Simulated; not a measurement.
# C5H9FGe: results and run times by method

C5H9FGe (SMILES C=C1C(C)[CH]1[GeH2][F]) has 16 atoms, and is taken here as neutral and with spin multiplicity 1. A run at the CCSD(T)/def2-SVP level (161 basis functions) finished in 70 s, on 4 threads of an Arm Neoverse V1. Every run below took under five minutes.

Neighbour distances include: Ge–F 1.75 Å, Ge–C 1.94 Å, C–C 1.33 to 1.55 Å, Ge–H 1.54 Å. Single points, computed with an electronic-structure code. Each one ran with 4 threads of an Arm Neoverse V1.

| Method | Basis | Energy (hartree) | Correlation energy (hartree) | Wall time | Notes |
| --- | --- | --- | --- | --- | --- |
| MP2 | def2-TZVPP (360 functions) | −2370.80351 | −1.33348 | 13 s | 15 frozen orbitals |
| CCSD(T) | def2-SVP (161 functions) | −2370.05558 | −1.18770 | 70 s | 15 frozen orbitals |

No cost ratio is given, since the runs differ in settings.

Another geometry was used too. Neighbour distances include: Ge–F 1.75 Å, Ge–C 1.96 Å, C–C 1.31 to 1.53 Å, Ge–H 1.51 Å. Single point, run with an electronic-structure code. Settings: def2-SVP (161 functions); no search from other starts. r²SCAN-D4 took 3.3 s on 4 threads of an Arm Neoverse V1. Result: energy −2372.11031 hartree.

The CCSD(T)/def2-SVP run was launched with `dft run input.yaml --threads 4 --pin off --max-ram 7830MiB --events-out events.jsonl --progress --plain --runs-dir runs`.

Each time is the wall time of a single run on a host shared with other jobs, which makes it rough. The program was a development build of December 2026, and later builds may differ in speed. Unless noted, its times include a search for a lower state from other starts. Results belong to these settings; their convergence is not shown here.
